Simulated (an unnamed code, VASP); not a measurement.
TiSi16 at 2 levels of theory: results, times and hardware

The system is a supercell of composition TiSi16. A relaxation of the atoms at the r²SCAN level (17 atoms, 2×2×2 k mesh) needed 8.6 min in the unnamed code, on 2 threads of an Arm Neoverse V2.

Starting cell: 17 atoms, edges of 7.679 Å, angles of 60°, 18.84 Å³ per atom. Relaxation of the atoms, run with the unnamed code. Settings: plane waves to 500 eV with PAW (an earlier set); a 2×2×2 k mesh; no spin polarisation. r²SCAN took 8.6 min on 2 threads of an Arm Neoverse V2. Result: no gap.

Starting cell: 17 atoms, edges of 7.679 Å, angles of 60°, 18.84 Å³ per atom. Its atoms' positions may differ from those above. Relaxation of the atoms, run with VASP 6.6.1. Settings: plane waves to 520 eV with PAW (Si, Ti_sv); a 2×2×2 k mesh; no spin polarisation; LDA, with 1 MPI rank on an AMD EPYC (Zen 5). Result: no gap.

The r²SCAN run was launched with:
    dft run input.yaml --threads 2 --pin off --max-ram 5120MiB --backend cpu --events-out ev --progress --plain --runs-dir out

Times are wall-clock times, each measured once on a shared host, where other jobs can slow it. The times of the unnamed code are those of a development build of December 2026. The 2×2×2 mesh is coarse, and a denser one would cost more. The results hold for the settings shown, and need not be converged.
